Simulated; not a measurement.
# SiPHO at 12 levels of theory: results, times and hardware

SiPHO has 4 atoms, and is taken here as neutral and with spin multiplicity 1. A run at the CCSDT(Q)/cc-pVDZ level (55 basis functions) needed 52 s, on 1 thread of an Arm Neoverse V2. Every run below took under a minute.

Neighbour distances: Si–P 2.16 Å, P–O 1.57 Å, Si–O 1.94 Å, Si–H 1.55 Å. Single points, computed with an electronic-structure code. Each one ran with 1 thread of an Arm Neoverse V2.

| Method | Basis | Energy (hartree) | Correlation energy (hartree) | Wall time | Notes |
| --- | --- | --- | --- | --- | --- |
| PBE | cc-pVDZ (55 functions) | −706.22837 | – | 2.5 s | unrestricted |
| revPBE | cc-pVDZ (55 functions) | −706.46331 | – | 2.5 s | unrestricted |
| r²SCAN | cc-pVDZ (55 functions) | −706.51215 | – | 6.5 s | unrestricted |
| HF | cc-pVDZ (55 functions) | −705.03252 | – | 2.0 s | unrestricted |
| B3LYP | cc-pVDZ (55 functions) | −706.63596 | – | 2.8 s | unrestricted |
| PBE0 | cc-pVDZ (55 functions) | −706.26999 | – | 3.5 s | unrestricted |
| ωB97M-V | cc-pVDZ (55 functions) | −706.54859 | – | 11 s | unrestricted |
| B2PLYP | cc-pVDZ (55 functions) | −706.28141 | – | 4.7 s | 11 frozen orbitals; unrestricted |
| MP2 | STO-3G (24 functions) | −696.97222 | −0.15931 | 0.12 s | no frozen orbitals |
| RPA@PBE | cc-pVDZ (55 functions) | −705.62712 | −0.63738 | 5.5 s | 11 frozen orbitals; unrestricted |
| CCSD(T) | cc-pVDZ (55 functions) | −705.46104 | −0.42853 | 8.5 s | 11 frozen orbitals; unrestricted |
| CCSDT(Q) | cc-pVDZ (55 functions) | −705.46488 | −0.43394 | 52 s | 11 frozen orbitals |

No ratio to PBE/cc-pVDZ is drawn for the higher levels, because of different settings or searches for a lower state. ⟨S²⟩ of the unrestricted determinant reaches 0.36, against 0.00 for a pure spin state. The T1 diagnostic reaches 0.071, so coupled cluster is less dependable here than usual.

The CCSDT(Q)/cc-pVDZ run was launched with `dft run in.yaml --threads 1 --pin off --events-out ev --progress --plain --max-ram 2393MiB`.

Times are wall-clock times, each measured once on a shared host, where other jobs can slow it. The program was a development build of December 2026, and later builds may differ in speed. Unless noted, its times include a search for a lower state from other starts. The results hold for the settings shown, and need not be converged.
